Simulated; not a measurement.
# How long does r²SCAN take for Ca2Sn3O8?

The system is a crystal of composition Ca2Sn3O8. A run at the r²SCAN level (13 atoms, 5×5×5 k mesh) finished in 91 s, on 1 thread of an Arm Neoverse V1. Every run below took under five minutes.

Cell: 13 atoms, space group C2/m, edges of 6.524, 6.524 and 5.344 Å, angles of 108°, 108° and 58.4°, 13.93 Å³ per atom. Single points with forces, stress, populations and field gradients, computed with an electronic-structure code. Settings: a 5×5×5 k mesh; no spin polarisation. Each run used 1 thread of an Arm Neoverse V1.
- PBE (plane waves to 420 eV with PAW): 43 s; gap 2.70 eV, pressure 4.5 GPa, largest force 0.398 eV/Å
- r²SCAN (plane waves to 500 eV with PAW): 91 s; gap 3.24 eV, pressure −0.9 GPa, largest force 0.078 eV/Å

No ratio is drawn from the two times, since the runs differ in settings.

The r²SCAN run was launched with `dft run input.yaml --threads 1 --pin off --max-ram 2560MiB --backend cpu --events-out ev --progress --plain --runs-dir out`.

Times are wall-clock times, each measured once on a shared host, where other jobs can slow it. The times of the program are those of a development build of December 2026. Gaps are read on the k mesh, which can miss the band edges. The results hold for the settings shown, and need not be converged.
